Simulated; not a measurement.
# Timings for C2H2Cu: PBE, CCSD(T) and more

C2H2Cu (SMILES C#C.[Cu+]) has 5 atoms, and is taken here with a charge of +1 and with spin multiplicity 1. A run at the CCSD(T)/def2-TZVPPD level (175 basis functions) needed 35 s, on 2 threads of an Intel Xeon Platinum 8375C (Ice Lake). Every run below took under a minute.

Neighbour distances: C–C 1.22 Å, C–H 1.07 Å. No bond of normal length joins Cu and C2H2, which come within 4.09 Å. Single points, run with an electronic-structure code. Settings: def2-TZVPPD (175 functions). Hardware for each run: 2 threads of an Intel Xeon Platinum 8375C (Ice Lake).

| Method | Energy (hartree) | Correlation energy (hartree) | HOMO–LUMO gap (eV) | Wall time | Notes |
| --- | --- | --- | --- | --- | --- |
| PBE-D4 | −1717.21461 | – | – | 2.6 s |  |
| r²SCAN-D4 | −1717.49279 | – | – | 5.0 s |  |
| B3LYP-D4 | −1717.62639 | – | – | 2.7 s |  |
| PBE0-D4 | −1717.22744 | – | 2.52 | 2.9 s |  |
| ωB97M-V | −1717.45356 | – | – | 9.5 s |  |
| CCSD(T) | −1716.29008 | −0.74582 | – | 35 s | 11 frozen orbitals |

With matching settings and hardware, r²SCAN-D4 took about 1.9 times as long as PBE-D4, ωB97M-V about 3.7 times and CCSD(T) about 13 times.

The CCSD(T) run was launched with `dft run in.yaml --threads 2 --pin off --events-out ev --progress --plain --max-ram 5222MiB`.

Times are wall-clock times, each measured once on a host shared with other jobs, which makes it rough. The program was a development build of December 2026, and later builds may differ in speed. Unless noted, its times include a search for a lower state from other starts. Results belong to these settings; their convergence is not shown here.
